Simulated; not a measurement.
# CH3FSi2 at 2 levels of theory: results, times and hardware

CH3FSi2 (SMILES C=[Si](F)[SiH]) has 7 atoms, and is taken here as neutral and with spin multiplicity 1. A run at the r²SCAN-D4/def2-SVP level (79 basis functions) took 1.7 s, on 2 threads of an Arm Neoverse V1.

Neighbour distances include: Si–Si 2.26 Å, Si–F 1.65 Å, Si–C 1.77 Å, Si–H 1.51 Å. Single points, computed with an electronic-structure code. Each one ran with 2 threads of an Arm Neoverse V1.

| Method | Basis | Energy (hartree) | Wall time | Notes |
| --- | --- | --- | --- | --- |
| r²SCAN-D4 | def2-SVP (79 functions) | −718.25631 | 1.7 s | no search from other starts |
| HF | STO-3G (31 functions) | −708.23078 | 0.12 s |  |

No cost ratio is given, since the runs differ in settings.

The r²SCAN-D4/def2-SVP run was launched with `dft run input.yaml --threads 2 --pin off --max-ram 4350MiB --events-out events.jsonl --progress --plain --runs-dir runs`.

Times are wall-clock times, each measured once on a host shared with other jobs, which makes it rough. The program was a development build of December 2026, and later builds may differ in speed. Unless noted, its times include a search for a lower state from other starts. Results belong to these settings; their convergence is not shown here.
